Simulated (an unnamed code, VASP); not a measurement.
# Ag4: results and run times by method

The system is a slab of composition Ag4. A relaxation of the atoms at the r²SCAN+rVV10 level (4 atoms, 15×15×1 k mesh) took 47 min in VASP, with 2 MPI ranks on an Intel Xeon 6975P-C (Granite Rapids).

Starting cell: 4 atoms, edges of 2.911, 2.911 and 29.107 Å, angles of 90°, 90° and 120°. Relaxation of the atoms, run with VASP 6.6.1. Settings: plane waves to 520 eV with PAW (Ag); a 15×15×1 k mesh; no spin polarisation. r²SCAN+rVV10 took 47 min with 2 MPI ranks on an Intel Xeon 6975P-C (Granite Rapids). Result: no gap.

A busy host probably lengthened the run of r²SCAN+rVV10.

Another structure of this composition, at the start: 4 atoms, edges of 2.926, 2.926 and 29.552 Å, angles of 90°, 90° and 120°. Relaxation of the atoms, computed with the unnamed code. Settings: plane waves to 420 eV with PAW (an earlier set); a 15×15×1 k mesh; no spin polarisation; PBEsol. Result: no gap.

The r²SCAN+rVV10 run was launched with `mpirun -np 2 vasp_std > vasp.out`.

Each time is the wall time of a single run on a shared host, where other jobs can slow it. The results hold for the settings shown, and need not be converged.
